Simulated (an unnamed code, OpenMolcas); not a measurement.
# CCSD(T) for RbCl

RbCl has 2 atoms, and is taken here with a charge of −1 and with spin multiplicity 2. A run at the CCSD(T)/def2-TZVPD level (79 basis functions) finished in OpenMolcas.

Neighbour distances: Rb–Cl 3.00 Å. Single points, run with the unnamed code. Settings: unrestricted; core potential. Each one ran with 2 threads of an Arm Neoverse V2.

| Method | Basis | Energy (hartree) | Wall time | Notes |
| --- | --- | --- | --- | --- |
| LDA | def2-TZVPPD | −482.82466 | 2.0 s |  |
| PBE-D4 | def2-TZVPPD | −484.22004 | 4.5 s |  |
| r²SCAN-D4 | def2-TZVPPD | −484.39224 | 11 s |  |
| B3LYP-D4 | def2-TZVPPD | −484.44278 | 5.3 s |  |
| PBE0-D4 | def2-SVPD (54 functions) | −484.10978 | 5.4 s |  |
| ωB97M-V | def2-TZVPPD | −484.32262 | 6.9 s |  |
| B2PLYP | def2-TZVPPD | −484.20418 | 5.1 s | 5 frozen orbitals |

No ratio to PBE-D4/def2-TZVPPD is drawn for the higher levels, because of different settings or searches for a lower state.

Another geometry was used too. Neighbour distances: Rb–Cl 2.84 Å. Single point, computed with OpenMolcas 26.06. Settings: def2-TZVPD (79 functions); restricted open-shell; core potential; CCSD(T) (5 frozen orbitals). Result: energy −483.71185 hartree.

The CCSD(T)/def2-TZVPD run was launched with `pymolcas job.input > job.log`.

Times are wall-clock times, each measured once on a host shared with other jobs, which makes it rough. The times of the unnamed code are those of a development build of December 2026. Unless noted, its times include a search for a lower state from other starts. The results hold for the settings shown, and need not be converged.
